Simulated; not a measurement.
In16P16HCl: results and run times by method

The system is a slab of composition In16P16HCl. A run at the HSE06-D3(BJ) level (34 atoms, 2×2×1 k mesh) needed 11 min, on 8 threads of an Intel Xeon Platinum 8375C (Ice Lake).

Cell: 34 atoms, edges of 8.300, 11.738 and 21.725 Å, angles of 90°. Single points, computed with an electronic-structure code. Settings: a 2×2×1 k mesh; no spin polarisation. Hardware for each run: 8 threads of an Intel Xeon Platinum 8375C (Ice Lake).

Method        Basis        Gap (eV)  Largest force (eV/Å)  Wall time  Notes
PBE-D3(BJ)    PAW, 420 eV  0.78      1.294                 19 s       also forces
r²SCAN+rVV10  PAW, 500 eV  0.99      1.519                 3.1 min    also forces
HSE06-D3(BJ)  PAW, 420 eV  1.36      –                     11 min

No ratio to PBE-D3(BJ) is drawn for r²SCAN+rVV10 or HSE06-D3(BJ), since the runs differ in settings. From PBE-D3(BJ) to HSE06-D3(BJ) the gap goes from 0.78 to 1.36 eV. The forces show that the atoms are well away from equilibrium.

The HSE06-D3(BJ) run was launched with:
    dft run input.yaml --threads 8 --pin off --max-ram 15360MiB --backend cpu --events-out ev --progress --plain --runs-dir out

Each time is the wall time of a single run on a host shared with other jobs, which makes it rough. The program was a development build of December 2026, and later builds may differ in speed. Gaps lie between the cell's highest filled and lowest empty level on the k mesh. Results belong to these settings; their convergence is not shown here.
